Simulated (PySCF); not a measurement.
# What revPBE and CAM-B3LYP cost for C6H6ClN

C6H6ClN (SMILES C#CCC(=CCl)N=C) has 14 atoms, and is taken here as neutral and with spin multiplicity 1. An NMR calculation at the CAM-B3LYP/pcSseg-1 level (173 basis functions) took 27 s in PySCF, on 1 thread of an Arm Neoverse V1. Every run below took under a minute.

Neighbour distances: C–Cl 1.73 Å, C–N 1.25 to 1.37 Å, C–C 1.20 to 1.51 Å, C–H 1.05 to 1.09 Å. NMR calculation, run with PySCF 2.14.0 (with in-house routines). Settings: pcSseg-1 (173 functions); density fitting; continuum solvent, methanol. CAM-B3LYP took 27 s on 1 thread of an Arm Neoverse V1. Result: mean C shielding 79.7 ppm, mean H shielding 26.83 ppm, HOMO–LUMO gap 7.97 eV.

Another geometry was used too. Neighbour distances: C–Cl 1.72 Å, C–N 1.26 to 1.40 Å, C–C 1.20 to 1.52 Å, C–H 1.06 to 1.09 Å. Single point, run with PySCF 2.14.0 (with in-house routines). Settings: cc-pVDZ (146 functions); density fitting. revPBE took 20 s on 1 thread of an Arm Neoverse V1. Result: energy −746.93312 hartree, HOMO–LUMO gap 3.39 eV, dipole 1.60 D.

Each time is the wall time of a single run on a host shared with other jobs, which makes it rough. Results belong to these settings; their convergence is not shown here.
